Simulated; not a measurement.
# C2H5AlGe at 2 levels of theory: results, times and hardware

C2H5AlGe has 9 atoms, and is taken here as neutral and with spin multiplicity 1. A run at the r²SCAN-D4/def2-SVP level (103 basis functions) took 3.3 s, on 2 threads of an Intel Xeon at 2.5 GHz (Skylake/Cascade Lake). Every run below took under ten seconds.

Neighbour distances include: Al–Ge 2.52 Å, Ge–C 2.00 Å, C–C 1.34 Å, Al–H 1.57 Å. Single points, run with an electronic-structure code. Hardware for each run: 2 threads of an Intel Xeon at 2.5 GHz (Skylake/Cascade Lake).
- r²SCAN-D4 (def2-SVP, 103 functions; no search from other starts): 3.3 s; energy −2398.08250 hartree, HOMO–LUMO gap 1.22 eV
- HF (STO-3G, 42 functions): 0.63 s; energy −2368.34960 hartree

No cost ratio is given, since the runs differ in settings.

The r²SCAN-D4/def2-SVP run was launched with `dft run input.yaml --threads 2 --pin off --max-ram 4350MiB --events-out events.jsonl --progress --plain --runs-dir runs`.

Each time is the wall time of a single run on a host shared with other jobs, which makes it rough. The times of the program are those of a development build of December 2026. Unless noted, its times include a search for a lower state from other starts. Results belong to these settings; their convergence is not shown here.
